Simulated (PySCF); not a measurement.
# The cost of calculations on C2HBF4S

C2HBF4S (SMILES FBSC(F)=C(F)F) has 9 atoms, and is taken here as neutral and with spin multiplicity 1. An NMR calculation at the B3LYP/pcSseg-1 level (148 basis functions) finished in 9.1 s in PySCF, on 1 thread of an Intel Xeon 6975P-C (Granite Rapids). Every run below took under a minute.

Neighbour distances include: C–S 1.76 Å, B–S 1.81 Å, C–F 1.30 to 1.33 Å, B–F 1.32 Å. NMR calculations, computed with PySCF 2.14.0 (with in-house routines). Settings: pcSseg-1 (148 functions); density fitting. Each one ran with 1 thread of an Intel Xeon 6975P-C (Granite Rapids).
- B97-D: 13 s; mean C shielding 38.3 ppm, mean H shielding 25.78 ppm, HOMO–LUMO gap 4.36 eV
- BP86: 12 s; mean C shielding 35.7 ppm, mean H shielding 25.44 ppm, HOMO–LUMO gap 4.24 eV
- B3LYP: 9.1 s; mean C shielding 32.7 ppm, mean H shielding 25.73 ppm, HOMO–LUMO gap 6.04 eV
- CAM-B3LYP: 12 s; mean C shielding 34.1 ppm, mean H shielding 25.66 ppm, HOMO–LUMO gap 8.95 eV
- PBE0: 8.8 s; mean C shielding 40.3 ppm, mean H shielding 25.53 ppm, HOMO–LUMO gap 6.47 eV

On like hardware and at like settings, PBE0 took about 0.71 times as long as B97-D. A ratio under one can come from fewer iterations or a quieter host.

Times are wall-clock times, each measured once on a shared host, where other jobs can slow it. The results hold for the settings shown, and need not be converged.
